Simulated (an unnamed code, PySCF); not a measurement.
# What r²SCAN cost for C2H12Si4

C2H12Si4 (SMILES [SiH3]C[SiH]1[SiH2]C[SiH2]1) has 18 atoms, and is taken here as neutral and with spin multiplicity 1.

Neighbour distances: Si–Si 2.34 Å, Si–C 1.90 to 1.93 Å, Si–H 1.47 to 1.48 Å, C–H 1.09 Å. Single points, run with the unnamed code. Each run used 4 threads of an Arm Neoverse V1.
- r²SCAN-D4 (def2-SVP, 160 functions; no search from other starts): 3.0 s; energy −1240.81640 hartree
- HF (STO-3G, 58 functions): 0.24 s; energy −1224.26316 hartree

No cost ratio is given, since the runs differ in settings.

Another geometry was used too. Neighbour distances: Si–Si 2.34 to 2.35 Å, Si–C 1.90 to 1.93 Å, Si–H 1.46 to 1.48 Å, C–H 1.09 Å. NMR calculation with field gradients and fields on a grid, computed with PySCF 2.14.0 (with in-house routines). Settings: pcSseg-1 (190 functions); density fitting; PBE0. Result: mean C shielding 198.0 ppm, mean H shielding 28.63 ppm, HOMO–LUMO gap 6.56 eV.

The r²SCAN-D4/def2-SVP run was launched with `dft run input.yaml --threads 4 --pin off --max-ram 7830MiB --events-out events.jsonl --progress --plain --runs-dir runs`.

Each time is the wall time of a single run on a host shared with other jobs, which makes it rough. The unnamed code was a development build of December 2026, and later builds may differ in speed. Unless noted, its times include a search for a lower state from other starts. Results belong to these settings; their convergence is not shown here.
